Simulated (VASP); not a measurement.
# Ru4Cu at 2 levels of theory: results, times and hardware

The system is a crystal of composition Ru4Cu. A run at the r²SCAN level (5 atoms, 10×10×10 k mesh) took 15 min in VASP, with 1 MPI rank on an Intel Xeon.

Cell: 5 atoms, space group Im-3m, edges of 4.716 Å, angles of 109.5°, 16.15 Å³ per atom. Single points, run with VASP 6.6.1. Settings: a 10×10×10 k mesh; no spin polarisation.

| Method | Basis | Gap (eV) | Pressure (GPa) | Wall time | Hardware |
| --- | --- | --- | --- | --- | --- |
| PBE | PAW (Cu, Ru_pv), 520 eV | none | 0.0 | 59 s | 1 MPI rank, Intel Xeon 6975P-C (Granite Rapids) |
| r²SCAN | PAW (Cu, Ru_pv), 660 eV | none | −4.6 | 15 min | 1 MPI rank, Intel Xeon |

No cost ratio is given, since the runs differ in hardware and settings. The time of r²SCAN includes a first step with PBE, which took 3.3 min.

Each step of the r²SCAN run was launched with `mpirun -np 1 vasp_std > vasp.out`.

Each time is the wall time of a single run on a shared host, where other jobs can slow it. Results belong to these settings; their convergence is not shown here.
